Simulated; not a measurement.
# Timings for MgY5: PBEsol and r²SCAN

The system is a crystal of composition MgY5. A run at the r²SCAN level (6 atoms, 10×6×10 k mesh) finished in 13 min, on 2 threads of an Intel Xeon at 2.5 GHz (Skylake/Cascade Lake).

Cell: 6 atoms, space group Amm2, edges of 3.615, 5.789 and 9.368 Å, angles of 90°, 101.1° and 90°, 32.06 Å³ per atom. Single points with forces, stress, Bader charges, populations and fields on a grid, run with an electronic-structure code. Settings: plane waves to 500 eV with PAW; a 10×6×10 k mesh; spin-polarised. Each run used 2 threads of an Intel Xeon at 2.5 GHz (Skylake/Cascade Lake).
- PBEsol: 6.3 min; no gap, pressure −2.7 GPa, largest force 0.120 eV/Å, net moment 0.88 μB
- r²SCAN: 13 min; no gap, pressure 0.0 GPa, largest force 0.022 eV/Å, net moment 3.19 μB

No cost ratio is given, since the runs differ in settings.

The r²SCAN run was launched with `dft run input.yaml --threads 2 --pin off --max-ram 4096MiB --backend cpu --events-out ev --progress --plain --runs-dir out`.

Each time is the wall time of a single run on a host shared with other jobs, which makes it rough. The times of the program are those of a development build of December 2026. With spin, its times can include a search for a lower state. Results belong to these settings; their convergence is not shown here.
